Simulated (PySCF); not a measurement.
# Timings for C2H10OSi2: PBE, B3LYP and more

C2H10OSi2 (SMILES COC[SiH2][SiH3]) has 15 atoms, and is taken here as neutral and with spin multiplicity 1. An NMR calculation at the B3LYP/pcSseg-1 level (149 basis functions) needed 13 s in PySCF, on 1 thread of an Arm Neoverse V2.

Neighbour distances include: Si–Si 2.34 Å, Si–C 1.90 Å, C–O 1.40 Å, Si–H 1.49 to 1.50 Å. NMR calculations, computed with PySCF 2.14.0 (with in-house routines). Settings: density fitting. Hardware for each run: 1 thread of an Arm Neoverse V2.

| Method | Basis | Mean C shielding (ppm) | Mean H shielding (ppm) | HOMO–LUMO gap (eV) | Wall time | Notes |
| --- | --- | --- | --- | --- | --- | --- |
| KT3 | pcSseg-1 (149 functions) | 120.6 | 27.91 | 5.81 | 18 s |  |
| PBE | pcSseg-1 (149 functions) | 115.5 | 27.66 | 5.61 | 17 s |  |
| B3LYP | pcSseg-1 (149 functions) | 116.0 | 27.97 | 7.63 | 13 s |  |
| PBE0 | cc-pVDZ (128 functions) | 137.2 | 27.89 | 8.13 | 13 s | also field gradients |

At the same numerical settings on the same kind of machine, B3LYP/pcSseg-1 took about 0.77 times as long as PBE/pcSseg-1. A ratio under one can come from fewer iterations or a quieter host. No ratio to PBE/pcSseg-1 is drawn for PBE0/cc-pVDZ, since the runs differ in settings.

Each time is the wall time of a single run on a host shared with other jobs, which makes it rough. Results belong to these settings; their convergence is not shown here.
